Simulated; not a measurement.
# What PBE and B2PLYP cost for C7H6O

C7H6O (SMILES [CH2]c1ccccc1[O-]) has 14 atoms, and is taken here with a charge of −1 and with spin multiplicity 2. A run at the B2PLYP/def2-TZVPPD level needed 45 s, on 8 threads of an AMD EPYC 7R43 (Zen 3). Every run below took under five minutes.

Neighbour distances: C–O 1.25 Å, C–C 1.38 to 1.48 Å, C–H 1.08 to 1.09 Å. Single points, run with an electronic-structure code. Settings: def2-TZVPPD; unrestricted. Hardware for each run: 8 threads of an AMD EPYC 7R43 (Zen 3).

| Method | Energy (hartree) | Wall time | Notes |
| --- | --- | --- | --- |
| LDA | −342.69808 | 6.8 s |  |
| PBE-D4 | −345.30536 | 11 s |  |
| r²SCAN-D4 | −345.52808 | 15 s |  |
| B3LYP-D4 | −345.74782 | 16 s |  |
| PBE0-D4 | −345.32030 | 14 s |  |
| ωB97M-V | −345.57948 | 69 s |  |
| B2PLYP | −345.42428 | 45 s | 8 frozen orbitals |

No ratio to PBE-D4 is drawn for the higher levels, because of searches for a lower state.

The B2PLYP run was launched with `dft run input.yaml --threads 8 --pin off --max-ram 22528MiB --backend cpu --events-out ev --progress --plain --runs-dir out`.

Each time is the wall time of a single run on a shared host, where other jobs can slow it. The program was a development build of December 2026, and later builds may differ in speed. Unless noted, its times include a search for a lower state from other starts. Results belong to these settings; their convergence is not shown here.
